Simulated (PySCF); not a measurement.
# The cost of calculations on C4H7ClSi

C4H7ClSi (SMILES C#CCC([SiH3])Cl) has 13 atoms, and is taken here as neutral and with spin multiplicity 1. An NMR calculation at the B3LYP/pcSseg-1 level (151 basis functions) took 15 s in PySCF, on 1 thread of an Arm Neoverse V1.

Neighbour distances include: C–Cl 1.80 Å, Si–C 1.91 Å, C–C 1.21 to 1.53 Å, Si–H 1.49 Å. NMR calculations, run with PySCF 2.14.0 (with in-house routines). Settings: pcSseg-1 (151 functions); density fitting. Each run used 1 thread of an Arm Neoverse V1.

| Method | Mean C shielding (ppm) | Mean H shielding (ppm) | HOMO–LUMO gap (eV) | Wall time |
| --- | --- | --- | --- | --- |
| LDA | 118.2 | 27.43 | 5.51 | 17 s |
| PBE | 121.1 | 27.90 | 5.60 | 20 s |
| B3LYP | 120.5 | 28.19 | 7.40 | 15 s |
| CAM-B3LYP | 123.2 | 28.17 | 10.35 | 20 s |
| PBE0 | 125.6 | 28.02 | 7.85 | 14 s |

At the same numerical settings on the same kind of machine, PBE0 took about 0.70 times as long as PBE. A ratio under one can come from fewer iterations or a quieter host.

Times are wall-clock times, each measured once on a shared host, where other jobs can slow it. The results hold for the settings shown, and need not be converged.
